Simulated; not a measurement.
# The cost of calculations on CrPt3

The system is a crystal of composition CrPt3. A relaxation of cell and atoms at the r²SCAN level (4 atoms, 12×12×12 k mesh) finished in 2.9 min, on 1 thread of an Intel Xeon 6975P-C (Granite Rapids).

Starting cell: 4 atoms, space group Pm-3m, edges of 3.896 Å, angles of 90°, 14.78 Å³ per atom. Relaxations of cell and atoms, run with an electronic-structure code. Further output: populations. Settings: a 12×12×12 k mesh; spin-polarised.

| Method | Basis | Relaxed volume (Å³/atom) | Gap (eV) | Net moment (μB) | Wall time | Hardware |
| --- | --- | --- | --- | --- | --- | --- |
| PBE | PAW, 420 eV | 15.00 | none | 2.68 | 70 s | 1 thread, Intel Xeon Platinum 8581C (Emerald Rapids) |
| r²SCAN | PAW, 500 eV | 14.77 | none | 2.85 | 2.9 min | 1 thread, Intel Xeon 6975P-C (Granite Rapids) |

No ratio is drawn from the two times, since the runs differ in hardware and settings.

The r²SCAN run was launched with `dft run input.yaml --threads 1 --pin off --max-ram 2560MiB --backend cpu --events-out ev --progress --plain --runs-dir out`.

Each time is the wall time of a single run on a host shared with other jobs, which makes it rough. The times of the program are those of a development build of December 2026. With spin, its times can include a search for a lower state. Some runs may not have reached the lowest state. Results belong to these settings; their convergence is not shown here.
